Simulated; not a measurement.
GaAlGeH5F: results and run times by method

GaAlGeH5F has 9 atoms, and is taken here as neutral and with spin multiplicity 1. A run at the r²SCAN-D4/def2-SVP level (121 basis functions) finished in 1.9 s, on 2 threads of an Intel Xeon 6975P-C (Granite Rapids). Every run below took under ten seconds.

Neighbour distances include: Al–Ge 2.98 Å, Ga–Al 2.85 Å, Al–F 1.79 Å, Ge–H 1.63 to 1.73 Å. Single points, run with an electronic-structure code. Hardware for each run: 2 threads of an Intel Xeon 6975P-C (Granite Rapids).

Method     Basis                     Energy (hartree)  HOMO–LUMO gap (eV)  Wall time  Notes
r²SCAN-D4  def2-SVP (121 functions)  −4346.38205       2.94                1.9 s      no search from other starts
HF         STO-3G (55 functions)     −4292.40913       –                   1.9 s

No ratio is drawn from the two times, since the runs differ in settings.

The r²SCAN-D4/def2-SVP run was launched with:
    dft run input.yaml --threads 2 --pin off --max-ram 4350MiB --events-out events.jsonl --progress --plain --runs-dir runs

Each time is the wall time of a single run on a host shared with other jobs, which makes it rough. The program was a development build of December 2026, and later builds may differ in speed. Unless noted, its times include a search for a lower state from other starts. The results hold for the settings shown, and need not be converged.
